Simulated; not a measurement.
How long does CCSD(T) take for PN2H5S?

PN2H5S (SMILES NP(N)S) has 9 atoms, and is taken here as neutral and with spin multiplicity 1. A run at the CCSD(T)/def2-SVP level (89 basis functions) finished in 9.0 s, on 1 thread of an Arm Neoverse V1. Every run below took under a minute.

Neighbour distances: P–S 2.15 Å, P–N 1.70 to 1.71 Å, S–H 1.35 Å, N–H 1.01 to 1.02 Å. Single points, computed with an electronic-structure code. Hardware for each run: 1 thread of an Arm Neoverse V1.

Method   Basis                       Energy (hartree)  Correlation energy (hartree)  HOMO–LUMO gap (eV)  Dipole (D)  Wall time  Notes
PBE0     def2-TZVPD (208 functions)  −851.77839        –                             6.37                2.99        13 s       also forces
MP2      def2-TZVPP (216 functions)  −850.95205        −0.76060                      –                   –           10 s       12 frozen orbitals
CCSD(T)  def2-SVP (89 functions)     −850.44041        −0.65481                      –                   –           9.0 s      12 frozen orbitals

No ratio to PBE0/def2-TZVPD is drawn for MP2/def2-TZVPP or CCSD(T)/def2-SVP, since the runs differ in settings.

Another geometry was used too. Neighbour distances: P–S 2.13 Å, P–N 1.69 to 1.70 Å, S–H 1.33 Å, N–H 1.01 Å. Single point, run with an electronic-structure code. Settings: def2-SVP (89 functions); no search from other starts. r²SCAN-D4 took 3.6 s on 1 thread of an Arm Neoverse V1. Result: energy −851.65111 hartree.

The CCSD(T)/def2-SVP run was launched with:
    dft run input.yaml --threads 1 --pin off --max-ram 2610MiB --events-out events.jsonl --progress --plain --runs-dir runs

Each time is the wall time of a single run on a host shared with other jobs, which makes it rough. The times of the program are those of a development build of December 2026. Unless noted, its times include a search for a lower state from other starts. The results hold for the settings shown, and need not be converged.
